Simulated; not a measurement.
# How long does PBE0 take for C4H8GeNP?

C4H8GeNP (SMILES [NH2][Ge]1([PH2])[CH]=CC=[CH]1) has 15 atoms, and is taken here as neutral and with spin multiplicity 3, which need not be its ground state. A run at the PBE0/def2-SVPD level (226 basis functions) finished in 31 s, on 2 threads of an Intel Xeon at 2.7 GHz.

Neighbour distances include: Ge–P 2.33 Å, Ge–N 1.84 Å, Ge–C 1.95 to 1.96 Å, C–C 1.35 to 1.48 Å. Single point, computed with an electronic-structure code. Settings: def2-SVPD (226 functions); unrestricted. PBE0 took 31 s on 2 threads of an Intel Xeon at 2.7 GHz. Result: energy −2629.08267 hartree.

Another geometry was used too. Neighbour distances include: Ge–P 2.33 Å, Ge–N 1.85 Å, Ge–C 1.97 to 1.99 Å, C–C 1.33 to 1.46 Å. Single point, computed with an electronic-structure code. Settings: def2-SVP (160 functions); unrestricted; no search from other starts. r²SCAN-D4 took 8.7 s on 2 threads of an Intel Xeon at 2.7 GHz. Result: energy −2629.55054 hartree.

The PBE0/def2-SVPD run was launched with `dft run input.yaml --threads 2 --pin off --max-ram 5220MiB --events-out events.jsonl --progress --plain --runs-dir runs`.

Times are wall-clock times, each measured once on a host shared with other jobs, which makes it rough. The program was a development build of December 2026, and later builds may differ in speed. Unless noted, its times include a search for a lower state from other starts. The results hold for the settings shown, and need not be converged.
